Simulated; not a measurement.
The cost of calculations on C3H4Mg

C3H4Mg has 8 atoms, and is taken here as neutral and with spin multiplicity 1. A run at the r²SCAN-D4/def2-SVP level (80 basis functions) took 2.5 s, on 2 threads of an Intel Xeon at 2.5 GHz (Skylake/Cascade Lake). Every run below took under ten seconds.

Neighbour distances: Mg–C 2.02 Å, C–C 1.35 to 1.43 Å, C–H 1.08 to 1.11 Å. Single points, run with an electronic-structure code. Each one ran with 2 threads of an Intel Xeon at 2.5 GHz (Skylake/Cascade Lake).

Method     Basis                    Energy (hartree)  HOMO–LUMO gap (eV)  Wall time  Notes
r²SCAN-D4  def2-SVP (80 functions)  −316.40728        0.80                2.5 s      no search from other starts
HF         STO-3G (28 functions)    −311.42221        –                   0.30 s

No ratio is drawn from the two times, since the runs differ in settings.

The r²SCAN-D4/def2-SVP run was launched with:
    dft run input.yaml --threads 2 --pin off --max-ram 4350MiB --events-out events.jsonl --progress --plain --runs-dir runs

Times are wall-clock times, each measured once on a host shared with other jobs, which makes it rough. The program was a development build of December 2026, and later builds may differ in speed. Unless noted, its times include a search for a lower state from other starts. Results belong to these settings; their convergence is not shown here.
